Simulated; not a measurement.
# How long does PBE0 take for Cu4Cl4?

Cu4Cl4 has 8 atoms, and is taken here as neutral and with spin multiplicity 3, which need not be its ground state. A run at the PBE0-D4/def2-TZVP level (328 basis functions) took 52 s, on 4 threads of an AMD EPYC 7B13 (Zen 3), building on an earlier run.

Neighbour distances: Cu–Cu 2.41 to 2.48 Å, Cu–Cl 2.21 to 2.29 Å. Single points, computed with an electronic-structure code. Settings: unrestricted; no search from other starts. Each one ran with 4 threads of an AMD EPYC 7B13 (Zen 3).
- PBE-D4 (def2-TZVP, 328 functions; started from an earlier run): 13 s; energy −8401.59187 hartree
- r²SCAN-D4 (def2-TZVP, 328 functions; started from an earlier run): 35 s; energy −8403.14132 hartree
- HF (6-31G, 160 functions): 36 s; energy −8392.72821 hartree
- BHLYP-D4 (def2-TZVP, 328 functions; started from an earlier run): 1.7 min; energy −8403.00077 hartree
- PBE0-D4 (def2-TZVP, 328 functions; started from an earlier run): 52 s; energy −8401.68603 hartree
- r²SCANh-D4 (def2-TZVP, 328 functions; started from an earlier run): 56 s; energy −8403.03191 hartree

No ratio to PBE-D4/def2-TZVP is drawn for the higher levels, because of a start from an earlier run.

The PBE0-D4/def2-TZVP run was launched with `dft run in.yaml --threads 4 --pin off --events-out ev --progress --plain --max-ram 6963MiB`.

Each time is the wall time of a single run on a host shared with other jobs, which makes it rough. The times of the program are those of a development build of December 2026. The results hold for the settings shown, and need not be converged.
